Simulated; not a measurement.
# Cs8PbSn7Br24 at 2 levels of theory: results, times and hardware

The system is a periodic cell of composition Cs8PbSn7Br24. A run at the HSE06 level (40 atoms, 1×1×1 shifted k mesh) took 14 s, on one NVIDIA GB200 GPU and 8 threads of an Arm Neoverse V2. Every run below took under a minute.

Cell: 40 atoms, edges of 11.519 Å, angles of 90°, 38.21 Å³ per atom. Single point with forces, populations and analysis of states, run with an electronic-structure code. Settings: plane waves to 420 eV with PAW; a 1×1×1 shifted k mesh; no spin polarisation; symmetry off. HSE06 took 14 s on one NVIDIA GB200 GPU and 8 threads of an Arm Neoverse V2. Result: gap 3.02 eV, largest force 0.030 eV/Å.

Starting cell: 40 atoms, space group P1, edges of 11.532 Å, angles of 90°, 38.34 Å³ per atom. Relaxation of the atoms and part of the cell, run with an electronic-structure code. Further output: populations. Settings: plane waves to 420 eV with PAW; a 1×1×1 shifted k mesh; no spin polarisation; symmetry off. PBEsol took 4.0 s on one NVIDIA GB200 GPU and 8 threads of an Arm Neoverse V2. Result: relaxed volume 38.21 Å³/atom, gap 2.33 eV.

The HSE06 run was launched with `dft run in.yaml --threads 8 --pin off --max-ram 118750MiB --runs-dir r --events-out ev --progress --plain --backend cuda --devices 0, --max-vram 170GiB`.

Times are wall-clock times, each measured once on a shared host, where other jobs can slow it. Other jobs may have used the GPU too. The program was a development build of December 2026, and later builds may differ in speed. Gaps are read on the k mesh, which can miss the band edges. The results hold for the settings shown, and need not be converged.
